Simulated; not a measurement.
NbMo31S63: results and run times by method

The system is a supercell of composition NbMo31S63 with a charge of +1 per cell. A run at the HSE06 level (95 atoms, 1×1×1 shifted k mesh) needed 1.7 min, on one NVIDIA H100 GPU and 4 threads of an AMD EPYC 7R13 (Zen 3), building on an earlier run. Every run below took under five minutes.

Cell: 95 atoms, edges of 12.489, 12.489 and 12.083 Å, angles of 90°, 90° and 120°, 17.18 Å³ per atom. Single points with forces, run with an electronic-structure code. Settings: spin-polarised; total moment held. Each run used one NVIDIA H100 GPU and 4 threads of an AMD EPYC 7R13 (Zen 3).

Method  Basis                         k mesh         Gap (eV)  Largest force (eV/Å)  Net moment (μB)  Wall time  Notes
PBE     PAW (an earlier set), 420 eV  2×2×2 shifted  none      0.109                 2.00             40 s       started from an earlier run; also populations, field gradients and analysis of states
r²SCAN  PAW (an earlier set), 500 eV  1×1×1 shifted  0.03      0.239                 2.00             7.0 s
HSE06   PAW (an earlier set), 420 eV  1×1×1 shifted  –         0.601                 –                1.7 min    started from an earlier run; also populations, field gradients and analysis of states

No ratio to PBE is drawn for r²SCAN or HSE06, since the runs differ in settings. At one k point in this cell, the results of HSE06 may be off.

Times are wall-clock times, each measured once on a host shared with other jobs, which makes it rough. Other jobs may have used the GPU too. The times of the program are those of a development build of December 2026. With spin, its times can include a search for a lower state. Gaps lie between the cell's highest filled and lowest empty level on the k mesh. The results hold for the settings shown, and need not be converged.
